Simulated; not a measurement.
# GaP2H: results and run times by method

GaP2H has 4 atoms, and is taken here with a charge of +1 and with spin multiplicity 2. A run at the CCSDT(Q)/cc-pVDZ level (68 basis functions) finished in 2.4 min, on 1 thread of an Arm Neoverse V2.

Neighbour distances: Ga–P 2.31 Å, P–P 2.10 Å, P–H 1.43 Å. Single points, run with an electronic-structure code. Each one ran with 1 thread of an Arm Neoverse V2.

| Method | Basis | Energy (hartree) | Correlation energy (hartree) | Wall time | Notes |
| --- | --- | --- | --- | --- | --- |
| PBE | cc-pVDZ (68 functions) | −2607.23471 | – | 8.0 s | unrestricted |
| r²SCAN | cc-pVDZ (68 functions) | −2607.76364 | – | 23 s | unrestricted |
| HF | cc-pVDZ (68 functions) | −2605.01925 | – | 9.5 s | unrestricted |
| B3LYP | cc-pVDZ (68 functions) | −2607.92093 | – | 11 s | unrestricted |
| PBE0 | cc-pVDZ (68 functions) | −2607.32185 | – | 13 s | unrestricted |
| ωB97M-V | cc-pVDZ (68 functions) | −2607.68869 | – | 25 s | unrestricted |
| PBE-QIDH | cc-pVDZ (68 functions) | −2606.71627 | – | 16 s | 24 frozen orbitals; unrestricted |
| RPA@PBE | cc-pVDZ (68 functions) | −2605.43300 | −0.46667 | 13 s | 24 frozen orbitals; unrestricted |
| CCSD | cc-pVDZ (68 functions) | −2605.31541 | −0.29616 | 76 s | 19 frozen orbitals; unrestricted |
| CCSD(T) | cc-pVDZ (68 functions) | −2605.31194 | −0.29270 | 60 s | 24 frozen orbitals; unrestricted |
| CCSDT | STO-3G (37 functions) | −2575.31523 | −0.15340 | 1.1 s | 24 frozen orbitals; restricted open-shell; no search from other starts |
| CCSDT(Q) | cc-pVDZ (68 functions) | −2605.31692 | −0.29767 | 2.4 min | 24 frozen orbitals; unrestricted |

No ratio to PBE/cc-pVDZ is drawn for the higher levels, because of different settings or searches for a lower state. ⟨S²⟩ of the unrestricted determinant reaches 1.37, against 0.75 for a pure spin state. CCSDT(Q)/cc-pVDZ lies 4.98 millihartree below CCSD(T)/cc-pVDZ. The T1 diagnostic reaches 0.085, so coupled cluster is less dependable here than usual.

The CCSDT(Q)/cc-pVDZ run was launched with `dft run in.yaml --threads 1 --pin off --events-out ev --progress --plain --max-ram 2393MiB`.

Each time is the wall time of a single run on a host shared with other jobs, which makes it rough. The times of the program are those of a development build of December 2026. Unless noted, its times include a search for a lower state from other starts. Results belong to these settings; their convergence is not shown here.
